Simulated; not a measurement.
# Timings for CHGaO2: PBE, CCSD(T) and more

CHGaO2 has 5 atoms, and is taken here with a charge of +1 and with spin multiplicity 2. A run at the CCSD(T)/def2-TZVPP level (155 basis functions) finished in 2.4 min, on 2 threads of an Arm Neoverse V1. Every run below took under five minutes.

Neighbour distances: C–O 1.15 to 1.16 Å, Ga–H 1.68 Å. No bond of normal length joins CO2 and GaH, which come within 2.94 Å. Single points, computed with an electronic-structure code. Settings: unrestricted. Each one ran with 2 threads of an Arm Neoverse V1.

| Method | Basis | Energy (hartree) | Correlation energy (hartree) | Wall time | Notes |
| --- | --- | --- | --- | --- | --- |
| PBE-D4 | def2-TZVPP (155 functions) | −2113.30736 | – | 3.0 s |  |
| r²SCAN-D4 | def2-TZVPP (155 functions) | −2113.68379 | – | 6.0 s |  |
| B3LYP-D4 | def2-TZVPP (155 functions) | −2113.84649 | – | 3.7 s |  |
| PBE0-D4 | def2-TZVPP (155 functions) | −2113.33264 | – | 3.8 s |  |
| ωB97M-V | def2-TZVPP (155 functions) | −2113.63491 | – | 12 s |  |
| B2PLYP | def2-TZVPP (155 functions) | −2113.30427 | – | 7.0 s | 12 frozen orbitals |
| MP2 | def2-QZVPP (290 functions) | −2112.36418 | −1.06106 | 16 s | 12 frozen orbitals |
| CCSD(T) | def2-TZVPP (155 functions) | −2112.05773 | −0.80306 | 2.4 min | 12 frozen orbitals |

No ratio to PBE-D4/def2-TZVPP is drawn for the higher levels, because of different settings or searches for a lower state.

The CCSD(T)/def2-TZVPP run was launched with `dft run in.yaml --threads 2 --pin off --events-out ev --progress --plain --max-ram 4352MiB`.

Times are wall-clock times, each measured once on a shared host, where other jobs can slow it. The times of the program are those of a development build of December 2026. Unless noted, its times include a search for a lower state from other starts. Results belong to these settings; their convergence is not shown here.
